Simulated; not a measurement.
# Ge2Si: results and run times by method

Ge2Si has 3 atoms, and is taken here with a charge of −1 and with spin multiplicity 2. A run at the CCSD(T)/def2-TZVPPD level (156 basis functions) finished in 45 s, on 4 threads of an Arm Neoverse V1, building on an earlier run.

Neighbour distances: Ge–Si 2.23 to 2.24 Å. Single points, run with an electronic-structure code. Settings: unrestricted; no search from other starts; started from an earlier run. Each run used 4 threads of an Arm Neoverse V1.
- PBE-D4 (def2-TZVPD, 151 functions; also forces): 21 s; energy −4442.74867 hartree
- r²SCAN-D4 (def2-TZVPD, 151 functions): 37 s; energy −4443.46344 hartree
- CAM-B3LYP-D4 (def2-TZVPD, 151 functions): 26 s; energy −4443.73421 hartree
- PBE0-D4 (def2-TZVPD, 151 functions): 20 s; energy −4442.86213 hartree
- PBE-QIDH (def2-TZVPD, 151 functions; 23 frozen orbitals): 26 s; energy −4442.09353 hartree
- CCSD(T) (def2-TZVPPD, 156 functions; 23 frozen orbitals): 45 s; energy −4440.25031 hartree, correlation energy −0.59822 hartree

No ratio to PBE-D4/def2-TZVPD is drawn for the higher levels, since the runs differ in settings. The highest filled level lies above zero in at least one run, where the extra charge is then held only by the finite basis. ⟨S²⟩ of the unrestricted determinant reaches 1.82, against 0.75 for a pure spin state. The T1 diagnostic reaches 0.052, so coupled cluster is less dependable here than usual.

The CCSD(T)/def2-TZVPPD run was launched with `dft run in.yaml --threads 4 --pin off --events-out ev --progress --plain --max-ram 3916MiB`.

Each time is the wall time of a single run on a shared host, where other jobs can slow it. The times of the program are those of a development build of December 2026. The results hold for the settings shown, and need not be converged.
